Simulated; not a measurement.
What PBE and CCSD(T) cost for GaBH3OCl

GaBH3OCl has 7 atoms, and is taken here with a charge of −1 and with spin multiplicity 2. A run at the CCSD(T)/def2-SVP level (93 basis functions) finished in 42 s, on 1 thread of an Arm Neoverse V2. Every run below took under a minute.

Neighbour distances include: Ga–B 2.04 Å, B–Cl 1.88 Å, B–O 1.38 Å, Ga–H 1.60 Å. Single points, computed with an electronic-structure code. Settings: def2-SVP (93 functions); unrestricted. Each run used 1 thread of an Arm Neoverse V2.

Method   Energy (hartree)  Correlation energy (hartree)  Wall time  Notes
PBE      −2485.94688       –                             3.6 s
SVWN5    −2481.22325       –                             1.9 s
r²SCAN   −2486.46762       –                             11 s
HF       −2483.64027       –                             2.3 s
B3LYP    −2486.61954       –                             6.0 s
PBE0-D4  −2486.03958       –                             6.6 s
ωB97M-V  −2486.38538       –                             26 s
MP2      −2484.26670       −0.62643                      2.4 s      16 frozen orbitals
CCSD(T)  −2484.31004       −0.66977                      42 s       16 frozen orbitals

No ratio to PBE is drawn for the higher levels, because of different settings or searches for a lower state. MP2 gives 94 % of the correlation energy of CCSD(T).

The CCSD(T) run was launched with:
    dft run in.yaml --threads 1 --pin off --max-ram 3480MiB --events-out events.jsonl --progress --plain --runs-dir runs

Each time is the wall time of a single run on a host shared with other jobs, which makes it rough. The program was a development build of December 2026, and later builds may differ in speed. Unless noted, its times include a search for a lower state from other starts. The results hold for the settings shown, and need not be converged.
